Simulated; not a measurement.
C2H8FInO at 2 levels of theory: results, times and hardware

C2H8FInO (SMILES C[O+](C)[InH2-][F]) has 13 atoms, and is taken here as neutral and with spin multiplicity 1. A run at the r²SCAN-D4/def2-SVP level (122 basis functions) finished in 2.6 s, on 2 threads of an Arm Neoverse V1. Every run below took under ten seconds.

Neighbour distances include: In–F 1.96 Å, In–O 2.39 Å, C–O 1.41 Å, In–H 1.68 Å. Single points, computed with an electronic-structure code. Each run used 2 threads of an Arm Neoverse V1.

Method     Basis                     Energy (hartree)  HOMO–LUMO gap (eV)  Wall time  Notes
r²SCAN-D4  def2-SVP (122 functions)  −445.96074        6.13                2.6 s      no search from other starts; core potential
HF         STO-3G (55 functions)     −5934.23537       –                   0.54 s

No ratio is drawn from the two times, since the runs differ in settings.

The r²SCAN-D4/def2-SVP run was launched with:
    dft run input.yaml --threads 2 --pin off --max-ram 5220MiB --events-out events.jsonl --progress --plain --runs-dir runs

Each time is the wall time of a single run on a shared host, where other jobs can slow it. The times of the program are those of a development build of December 2026. Unless noted, its times include a search for a lower state from other starts. The results hold for the settings shown, and need not be converged.
